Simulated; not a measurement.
Timings for C22H66Si10: PBE and PBE0

C22H66Si10 (SMILES C[Si](C)(C)[Si](C)(C)[Si](C)(C)[Si](C)(C)[Si](C)(C)[Si](C)(C)[Si](C)(C)[Si](C)(C)[Si](C)(C)[Si](C)(C)C) has 98 atoms, and is taken here as neutral and with spin multiplicity 3, which need not be its ground state. A run at the PBE0-D4/def2-SVP level (818 basis functions) needed 23 s, on one NVIDIA H100 GPU and 4 threads of an AMD EPYC 7R13 (Zen 3).

Neighbour distances: Si–Si 2.35 to 2.37 Å, Si–C 1.89 to 1.91 Å, C–H 1.10 Å. Single points, run with an electronic-structure code. Settings: def2-SVP (818 functions); unrestricted; no search from other starts; density fitting. Each run used one NVIDIA H100 GPU and 4 threads of an AMD EPYC 7R13 (Zen 3).

Method   Energy (hartree)  Wall time  Notes
PBE-D4   −3768.92862       15 s       started from an earlier run
PBE0-D4  −3769.41937       23 s

No cost ratio is given, since the runs differ in settings.

The PBE0-D4 run was launched with:
    dft run in.yaml --threads 4 --pin off --events-out ev --progress --plain --max-ram 41984MiB --backend cuda --devices 0, --max-vram 37GiB

Times are wall-clock times, each measured once on a host shared with other jobs, which makes it rough. Other jobs may have used the GPU too. The program was a development build of December 2026, and later builds may differ in speed. The results hold for the settings shown, and need not be converged.
